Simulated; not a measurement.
# Ag2O3: results and run times by method

The system is a crystal of composition Ag2O3. A run at the r²SCAN level (10 atoms, 8×6×6 k mesh) needed 3.1 min, on 1 thread of an Intel Xeon at 2.5 GHz (Skylake/Cascade Lake). Every run below took under five minutes.

Starting cell: 10 atoms, space group P2_1/m, edges of 3.067, 7.487 and 5.309 Å, angles of 90°, 105.8° and 90°, 11.73 Å³ per atom. Relaxation of cell and atoms, computed with an electronic-structure code. Settings: plane waves to 420 eV with PAW; a 5×2×3 k mesh; no spin polarisation. PBE took 3.1 min on 1 thread of an Intel Xeon at 2.5 GHz (Skylake/Cascade Lake). Result: relaxed volume 12.09 Å³/atom, no gap.

A busy host probably lengthened the run of PBE.

Another cell: 10 atoms, space group P2_1/m, edges of 4.704, 6.409 and 5.189 Å, angles of 90°, 103.9° and 90°, 15.19 Å³ per atom. Single point with forces and stress, run with an electronic-structure code. Settings: plane waves to 500 eV with PAW; an 8×6×6 k mesh; no spin polarisation. r²SCAN took 3.1 min on 1 thread of an Intel Xeon at 2.5 GHz (Skylake/Cascade Lake). Result: no gap, pressure −4.6 GPa, largest force 0.207 eV/Å.

The r²SCAN run was launched with `dft run input.yaml --threads 1 --pin off --max-ram 2560MiB --backend cpu --events-out ev --progress --plain --runs-dir out`.

Times are wall-clock times, each measured once on a host shared with other jobs, which makes it rough. The times of the program are those of a development build of December 2026. The results hold for the settings shown, and need not be converged.
